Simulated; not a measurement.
# C3H9ErO3: results and run times by method

C3H9ErO3 has 16 atoms, and is taken here as neutral and with spin multiplicity 4, which need not be its ground state. A run at the RPA@PBE/def2-TZVP level (336 basis functions) finished in 88 s, on 4 threads of an Arm Neoverse V1, building on an earlier run.

Neighbour distances: Er–O 2.02 Å, C–O 1.39 Å, C–H 1.12 Å. Single points, computed with an electronic-structure code. Settings: def2-TZVP (336 functions); unrestricted; no search from other starts; core potential; started from an earlier run. Each one ran with 4 threads of an Arm Neoverse V1.
- PBE-D4: 87 s; energy −1360.91674 hartree
- revPBE-D4: 58 s; energy −1361.28744 hartree
- r²SCAN-D4: 3.8 min; energy −1360.63099 hartree
- PBE0-D4 (also forces): 18 min; energy −1360.67594 hartree, dipole 2.06 D
- MP2 (10 frozen orbitals): 2.6 min; energy −1358.65130 hartree, correlation energy −2.46334 hartree
- RPA@PBE (10 frozen orbitals): 88 s; energy −1359.47927 hartree, correlation energy −3.52569 hartree

No ratio to PBE-D4 is drawn for the higher levels, because of different settings or a start from an earlier run.

The RPA@PBE run was launched with `dft run in.yaml --threads 4 --pin off --events-out ev --progress --plain --max-ram 6963MiB`.

Each time is the wall time of a single run on a shared host, where other jobs can slow it. The times of the program are those of a development build of December 2026. The results hold for the settings shown, and need not be converged.
